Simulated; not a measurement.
# CBLiO at 3 levels of theory: results, times and hardware

CBLiO (SMILES O=[C]1[Li-][B+]1) has 4 atoms, and is taken here as neutral and with spin multiplicity 1. A geometry optimisation at the PBE0-D4/def2-TZVP level (107 basis functions) took 91 s, on 2 threads of an Arm Neoverse V1.

Neighbour distances: C–O 1.21 Å, B–C 1.39 Å, Li–C 2.30 Å, Li–B 1.94 Å. Single points, run with an electronic-structure code. Each run used 1 thread of an Arm Neoverse V2.

| Method | Basis | Energy (hartree) | Wall time | Notes |
| --- | --- | --- | --- | --- |
| r²SCAN-D4 | def2-SVP (51 functions) | −145.34661 | 1.9 s | no search from other starts |
| HF | STO-3G (20 functions) | −142.74683 | 0.12 s |  |

No cost ratio is given, since the runs differ in settings.

Neighbour distances at the start: C–O 1.21 Å, B–C 1.39 Å, Li–C 2.30 Å, Li–B 1.94 Å. Geometry optimisation, run with an electronic-structure code. Settings: def2-TZVP (107 functions). PBE0-D4 took 91 s on 2 threads of an Arm Neoverse V1. Result: energy −145.44852 hartree, dipole 7.24 D.

The PBE0-D4/def2-TZVP run was launched with `dft run in.yaml --threads 2 --pin off --events-out ev --progress --plain --max-ram 4352MiB`.

Times are wall-clock times, each measured once on a host shared with other jobs, which makes it rough. The times of the program are those of a development build of December 2026. Unless noted, its times include a search for a lower state from other starts. The results hold for the settings shown, and need not be converged.
